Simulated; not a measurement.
# Timings for C2H3FSe: PBE, CCSD(T) and more

C2H3FSe (SMILES C=C(F)[SeH]) has 7 atoms, and is taken here as neutral and with spin multiplicity 1. A run at the CCSD(T)/pcseg-1 level (84 basis functions) needed 2.9 min, on 1 thread of an Arm Neoverse N1. Every run below took under five minutes.

Neighbour distances include: C–Se 1.90 Å, C–F 1.34 Å, C–C 1.32 Å, Se–H 1.47 Å. Single points with forces, run with an electronic-structure code. Each run used 1 thread of an Arm Neoverse N1.
- PBE (def2-SVPD, 128 functions): 24 s; energy −2578.40740 hartree, HOMO–LUMO gap 4.39 eV, dipole 0.83 D
- HF (def2-SVPD, 128 functions): 17 s; energy −2576.29760 hartree, HOMO–LUMO gap 11.36 eV, dipole 1.13 D
- B3LYP (6-31G*, 86 functions): 17 s; energy −2579.10903 hartree, HOMO–LUMO gap 6.17 eV, dipole 0.74 D
- PBE0 (def2-SVPD, 128 functions): 31 s; energy −2578.48680 hartree, HOMO–LUMO gap 6.44 eV, dipole 0.92 D
- CCSD(T) (pcseg-1, 84 functions; 12 frozen orbitals): 2.9 min; energy −2576.97372 hartree, correlation energy −0.61991 hartree

With matching settings and hardware, PBE0/def2-SVPD took about 1.3 times as long as PBE/def2-SVPD. No ratio to PBE/def2-SVPD is drawn for B3LYP/6-31G* or CCSD(T)/pcseg-1, since the runs differ in settings.

The CCSD(T)/pcseg-1 run was launched with `dft run in.yaml --threads 1 --pin off --max-ram 2610MiB --events-out events.jsonl --progress --plain --runs-dir runs`.

Each time is the wall time of a single run on a host shared with other jobs, which makes it rough. The program was a development build of December 2026, and later builds may differ in speed. Unless noted, its times include a search for a lower state from other starts. The results hold for the settings shown, and need not be converged.
